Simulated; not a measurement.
# The cost of calculations on CH2ClF2NSi

CH2ClF2NSi (SMILES FC=N[SiH](F)Cl) has 8 atoms, and is taken here as neutral and with spin multiplicity 1. A run at the CCSD(T)/def2-TZVPP level (236 basis functions) finished in 2.9 min, on 4 threads of an Arm Neoverse V2.

Neighbour distances include: Si–Cl 2.03 Å, Si–F 1.59 Å, Si–N 1.70 Å, C–F 1.33 Å. Single points, run with an electronic-structure code. Hardware for each run: 4 threads of an Arm Neoverse V2.

| Method | Basis | Energy (hartree) | Correlation energy (hartree) | HOMO–LUMO gap (eV) | Dipole (D) | Wall time | Notes |
| --- | --- | --- | --- | --- | --- | --- | --- |
| LDA | def2-TZVPP (236 functions) | −1039.02685 | – | 4.95 | – | 1.2 s |  |
| BLYP-D4 | def2-TZVPP (236 functions) | −1043.69812 | – | 5.07 | – | 2.1 s |  |
| B97M-V | def2-TZVPP (236 functions) | −1043.45519 | – | 5.83 | – | 10 s |  |
| r²SCAN-D4 | def2-TZVPP (236 functions) | −1043.54275 | – | 5.60 | 1.27 | 5.5 s | also forces |
| HSE06-D4 | def2-TZVPP (236 functions) | −1043.13378 | – | 6.85 | – | 3.6 s |  |
| PBE0-D4 | def2-TZVPP (236 functions) | −1043.16079 | – | 7.64 | – | 3.2 s |  |
| ωB97X-V | def2-TZVPP (236 functions) | −1043.51690 | – | 12.47 | – | 8.0 s |  |
| B2PLYP | def2-TZVPP (236 functions) | −1043.30376 | – | – | – | 6.0 s | 14 frozen orbitals |
| MP2 | def2-QZVPP (428 functions) | −1042.37248 | −1.24858 | – | – | 19 s | 14 frozen orbitals |
| RPA@PBE | def2-TZVPP (236 functions) | −1042.79565 | −1.78624 | – | – | 5.5 s | 14 frozen orbitals |
| CCSD(T) | def2-TZVPP (236 functions) | −1042.30834 | −1.22000 | – | – | 2.9 min | 14 frozen orbitals |

On like hardware and at like settings, B2PLYP/def2-TZVPP took about 5.0 times as long as LDA/def2-TZVPP, RPA@PBE/def2-TZVPP about 4.6 times and CCSD(T)/def2-TZVPP about 150 times. No ratio to LDA/def2-TZVPP is drawn for r²SCAN-D4/def2-TZVPP or MP2/def2-QZVPP, since the runs differ in settings.

The CCSD(T)/def2-TZVPP run was launched with `dft run in.yaml --threads 4 --pin off --events-out ev --progress --plain --max-ram 10444MiB`.

Times are wall-clock times, each measured once on a shared host, where other jobs can slow it. The times of the program are those of a development build of December 2026. Unless noted, its times include a search for a lower state from other starts. Results belong to these settings; their convergence is not shown here.
